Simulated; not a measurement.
# The cost of calculations on GaSi31H

The system is a supercell of composition GaSi31H with a charge of −1 per cell. A run at the HSE06 level (33 atoms, 1×1×1 shifted k mesh) took 34 s, on 8 threads of an Intel Xeon Platinum 8488C (Sapphire Rapids), building on an earlier run. Every run below took under a minute.

Cell: 33 atoms, edges of 9.474 Å, angles of 109.5°, 19.84 Å³ per atom. Single points with forces, computed with an electronic-structure code. Settings: a 1×1×1 shifted k mesh; spin-polarised; total moment held. Hardware for each run: 8 threads of an Intel Xeon Platinum 8488C (Sapphire Rapids).

| Method | Basis | Gap (eV) | Largest force (eV/Å) | Net moment (μB) | Wall time | Notes |
| --- | --- | --- | --- | --- | --- | --- |
| PBE | PAW (an earlier set), 550 eV | 0.30 | 0.026 | 1.00 | 4.4 s |  |
| r²SCAN | PAW (an earlier set), 500 eV | 0.43 | 0.170 | 1.00 | 7.5 s |  |
| HSE06 | PAW (an earlier set), 420 eV | – | 0.114 | – | 34 s | started from an earlier run; also populations, field gradients and analysis of states |

No ratio to PBE is drawn for r²SCAN or HSE06, since the runs differ in settings. At one k point in this cell, the results of HSE06 may be off.

The HSE06 run was launched with `dft run input.yaml --threads 8 --pin off --max-ram 18841MiB --backend cpu --events-out ev --progress --plain --runs-dir out`.

Each time is the wall time of a single run on a host shared with other jobs, which makes it rough. The times of the program are those of a development build of December 2026. With spin, its times can include a search for a lower state. Gaps lie between the cell's highest filled and lowest empty level on the k mesh. The 1×1×1 mesh is coarse, and a denser one would cost more. The results hold for the settings shown, and need not be converged.
